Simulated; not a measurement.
# How long does PBE0 take for C22H13BO9S?

C22H13BO9S (SMILES O=C1O[B-]2(OC1=O)OC(=O)C(=O)O2.c1ccc([S+]2c3ccccc3Oc3ccccc32)cc1) has 46 atoms, and is taken here as neutral and with spin multiplicity 3, which need not be its ground state. A run at the PBE0-D4/def2-SVP level (531 basis functions) needed 12 s, on one NVIDIA H100 GPU and 2 threads of an AMD EPYC 7R13 (Zen 3).

Neighbour distances include: C–S 1.77 to 1.81 Å, C–O 1.21 to 1.37 Å, B–O 1.45 to 1.50 Å, C–C 1.39 to 1.56 Å. No bond of normal length joins C4BO8 and C18H13OS, which come within 2.27 Å. Single points, computed with an electronic-structure code. Settings: def2-SVP (531 functions); unrestricted; no search from other starts; density fitting. Each one ran with one NVIDIA H100 GPU and 2 threads of an AMD EPYC 7R13 (Zen 3).
- PBE-D4 (started from an earlier run): 22 s; energy −1943.19566 hartree
- PBE0-D4: 12 s; energy −1943.22551 hartree

No ratio is drawn from the two times, since the runs differ in settings. A busy host probably lengthened the run of PBE-D4.

The PBE0-D4 run was launched with `dft run in.yaml --threads 2 --pin off --events-out ev --progress --plain --max-ram 20480MiB --backend cuda --devices 0, --max-vram 18GiB`.

Each time is the wall time of a single run on a host shared with other jobs, which makes it rough. Other jobs may have used the GPU too. The times of the program are those of a development build of December 2026. Results belong to these settings; their convergence is not shown here.
